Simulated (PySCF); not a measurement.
# C3H11GeNOSi at 2 levels of theory: results, times and hardware

C3H11GeNOSi (SMILES CC(=O)N[SiH2][CH2][GeH3]) has 18 atoms, and is taken here as neutral and with spin multiplicity 1. An NMR calculation at the PBE0/pcSseg-1 level (205 basis functions) needed 37 s in PySCF, on 1 thread of an Arm Neoverse V1. Every run below took under a minute.

Neighbour distances include: Ge–C 1.96 Å, Si–N 1.77 Å, Si–C 1.88 Å, C–O 1.22 Å. NMR calculations, computed with PySCF 2.14.0 (with in-house routines). Settings: pcSseg-1 (205 functions); density fitting. Each one ran with 1 thread of an Arm Neoverse V1.

| Method | Mean C shielding (ppm) | Mean H shielding (ppm) | HOMO–LUMO gap (eV) | Wall time | Notes |
| --- | --- | --- | --- | --- | --- |
| KT3 | 124.3 | 28.53 | 5.39 | 51 s |  |
| PBE0 | 120.5 | 28.29 | 8.04 | 37 s | continuum solvent, tetrahydrofuran |

No cost ratio is given, since the runs differ in settings.

Times are wall-clock times, each measured once on a shared host, where other jobs can slow it. Results belong to these settings; their convergence is not shown here.
